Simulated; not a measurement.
# How long does r²SCAN take for GaSiH3OCl?

GaSiH3OCl has 7 atoms, and is taken here with a charge of +1 and with spin multiplicity 1. A run at the r²SCAN-D4/def2-SVP level (97 basis functions) took 1.5 s, on 1 thread of an Intel Xeon 6975P-C (Granite Rapids).

Neighbour distances include: Ga–Cl 2.54 Å, Ga–Si 2.77 Å, Si–O 1.67 Å, Cl–H 1.27 Å. Single points, computed with an electronic-structure code. Each one ran with 1 thread of an Intel Xeon 6975P-C (Granite Rapids).

| Method | Basis | Energy (hartree) | HOMO–LUMO gap (eV) | Wall time | Notes |
| --- | --- | --- | --- | --- | --- |
| r²SCAN-D4 | def2-SVP (97 functions) | −2750.67166 | 2.81 | 1.5 s | no search from other starts |
| HF | STO-3G (44 functions) | −2716.37480 | – | 1.2 s |  |

No cost ratio is given, since the runs differ in settings.

The r²SCAN-D4/def2-SVP run was launched with `dft run input.yaml --threads 1 --pin off --max-ram 2610MiB --events-out events.jsonl --progress --plain --runs-dir runs`.

Each time is the wall time of a single run on a shared host, where other jobs can slow it. The program was a development build of December 2026, and later builds may differ in speed. Unless noted, its times include a search for a lower state from other starts. Results belong to these settings; their convergence is not shown here.
